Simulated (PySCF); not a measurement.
Timings for TbOCl: BP86 and TPSSh

TbOCl has 3 atoms, and is taken here as neutral and with spin multiplicity 1. A run at the TPSSh level (65 basis functions) finished in 2.2 s in PySCF, on 2 threads of an Arm Neoverse V1, building on an earlier run. Every run below took under ten seconds.

Neighbour distances: Tb–Cl 2.53 Å, Tb–O 1.82 Å. Single points with forces, computed with PySCF 2.14.0. Settings: Tb lcecp-1-SVP with ECP54, O def2-SVP, Cl def2-SVP (65 functions); density fitting; 8 f electrons in the core, outside the multiplicity; started from an earlier run. Hardware for each run: 2 threads of an Arm Neoverse V1.

Method  Energy (hartree)  HOMO–LUMO gap (eV)  Dipole (D)  Wall time
BP86    −571.92444        2.71                6.96        2.2 s
TPSSh   −571.82612        3.49                7.40        2.2 s

No ratio is drawn from the two times, because of a start from an earlier run.

The TPSSh run was launched with:
    OMP_NUM_THREADS=2 python run.py

Each time is the wall time of a single run on a host shared with other jobs, which makes it rough. The results hold for the settings shown, and need not be converged.
